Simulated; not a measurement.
# What PBE and PBE0 cost for Rb2H

Rb2H has 3 atoms, and is taken here with a charge of −1 and with spin multiplicity 3, which need not be its ground state. A run at the PBE0-D4/def2-TZVPD level (75 basis functions) finished in 2.6 s, on 4 threads of an Intel Xeon at 2.5 GHz. Every run below took under ten seconds.

Neighbour distances: Rb–Rb 4.26 Å, Rb–H 2.61 Å. Single points, computed with an electronic-structure code. Settings: def2-TZVPD (75 functions); unrestricted; no search from other starts; core potential. Each one ran with 4 threads of an Intel Xeon at 2.5 GHz.
- PBE-D4 (started from an earlier run): 2.0 s; energy −48.77525 hartree
- r²SCAN-D4 (started from an earlier run): 4.3 s; energy −48.79745 hartree
- PBE0-D4: 2.6 s; energy −48.77369 hartree

No ratio to PBE-D4 is drawn for r²SCAN-D4 or PBE0-D4, because of different settings or a start from an earlier run. The highest filled level lies above zero in at least one run, where the extra charge is then held only by the finite basis.

The PBE0-D4 run was launched with `dft run in.yaml --threads 4 --pin off --events-out ev --progress --plain --max-ram 3916MiB`.

Times are wall-clock times, each measured once on a shared host, where other jobs can slow it. The program was a development build of December 2026, and later builds may differ in speed. Results belong to these settings; their convergence is not shown here.
